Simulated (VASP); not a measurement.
# What PBE and HSE06 cost for ScRh3Si

The system is a crystal of composition ScRh3Si. A run at the HSE06 level (5 atoms, 3×3×3 k mesh) finished in 10 min in VASP, with 1 MPI rank on an Intel Xeon.

Cell: 5 atoms, space group Pm-3m, edges of 4.324 Å, angles of 90°, 16.17 Å³ per atom. Single points, computed with VASP 6.6.1. Settings: no spin polarisation.

| Method | Basis | k mesh | Gap (eV) | Pressure (GPa) | Wall time | Hardware | Notes |
| --- | --- | --- | --- | --- | --- | --- | --- |
| PBE | PAW (Rh_pv, Sc_sv, Si), 520 eV | 4×4×4 | none | 8.8 | 20 s | 1 MPI rank, Intel Xeon Platinum 8488C (Sapphire Rapids) | also fields on a grid |
| revPBE | PAW (Rh_pv, Sc_sv, Si), 500 eV | 4×4×4 | none | 11.2 | 16 s | 1 MPI rank, Intel Xeon Platinum 8488C (Sapphire Rapids) | also fields on a grid |
| HSE06 | PAW (Rh_pv, Sc_sv, Si), 400 eV | 3×3×3 | none | 2.5 | 10 min | 1 MPI rank, Intel Xeon |  |

No ratio to PBE is drawn for HSE06, since the runs differ in hardware and settings. The time of HSE06 includes a first step with PBE, which took 6.9 s. A busy host probably lengthened the run of revPBE.

Each step of the HSE06 run was launched with `mpirun -np 1 vasp_std > vasp.out`.

Each time is the wall time of a single run on a host shared with other jobs, which makes it rough. The 3×3×3 mesh is coarse, and a denser one would cost more. Results belong to these settings; their convergence is not shown here.
